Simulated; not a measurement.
# How long does r²SCAN take for C5H3BrN2?

C5H3BrN2 (SMILES C#Cn1cnc(Br)c1) has 11 atoms, and is taken here as neutral and with spin multiplicity 1. A run at the r²SCAN-D4/def2-SVP level (145 basis functions) finished in 4.2 s, on 2 threads of an Arm Neoverse V1.

Neighbour distances: C–Br 1.87 Å, C–N 1.30 to 1.37 Å, C–C 1.20 to 1.37 Å, C–H 1.05 to 1.07 Å. Single points, computed with an electronic-structure code. Each run used 2 threads of an Arm Neoverse V1.
- r²SCAN-D4 (def2-SVP, 145 functions; no search from other starts): 4.2 s; energy −2875.18571 hartree, HOMO–LUMO gap 4.50 eV
- HF (STO-3G, 56 functions): 0.44 s; energy −2840.79260 hartree

No cost ratio is given, since the runs differ in settings.

The r²SCAN-D4/def2-SVP run was launched with `dft run input.yaml --threads 2 --pin off --max-ram 5220MiB --events-out events.jsonl --progress --plain --runs-dir runs`.

Each time is the wall time of a single run on a host shared with other jobs, which makes it rough. The program was a development build of December 2026, and later builds may differ in speed. Unless noted, its times include a search for a lower state from other starts. The results hold for the settings shown, and need not be converged.
